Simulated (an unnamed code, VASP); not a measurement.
# Timings for WAg2S4: PBE and r²SCAN

The system is a crystal of composition WAg2S4. A run at the r²SCAN level (7 atoms, 6×6×6 k mesh) took 12 min in VASP, with 1 MPI rank on an AMD EPYC (Zen 5).

Starting cell: 7 atoms, space group P321, edges of 7.037, 7.037 and 4.581 Å, angles of 90°, 90° and 120°, 28.06 Å³ per atom. Relaxation of cell and atoms, run with the unnamed code. Settings: plane waves to 420 eV with PAW; a 3×3×4 k mesh; no spin polarisation; PBE. Result: relaxed volume 29.52 Å³/atom, gap 0.76 eV.

Another cell: 7 atoms, space group P-62m, edges of 7.173, 7.173 and 4.636 Å, angles of 90°, 90° and 120°, 29.51 Å³ per atom. Single point with forces and stress, run with VASP 6.6.1. Settings: plane waves to 550 eV with PAW (Ag, S, W_sv); a 6×6×6 k mesh; no spin polarisation. r²SCAN took 12 min with 1 MPI rank on an AMD EPYC (Zen 5). Result: gap 0.85 eV, pressure −1.2 GPa, largest force 0.164 eV/Å.

The time of r²SCAN includes a first step with PBE, which took 2.8 min.

Each step of the r²SCAN run was launched with `mpirun -np 1 vasp_std > vasp.out`.

Times are wall-clock times, each measured once on a host shared with other jobs, which makes it rough. The unnamed code was a development build of December 2026. Gaps are read on the k mesh, which can miss the band edges. Results belong to these settings; their convergence is not shown here.
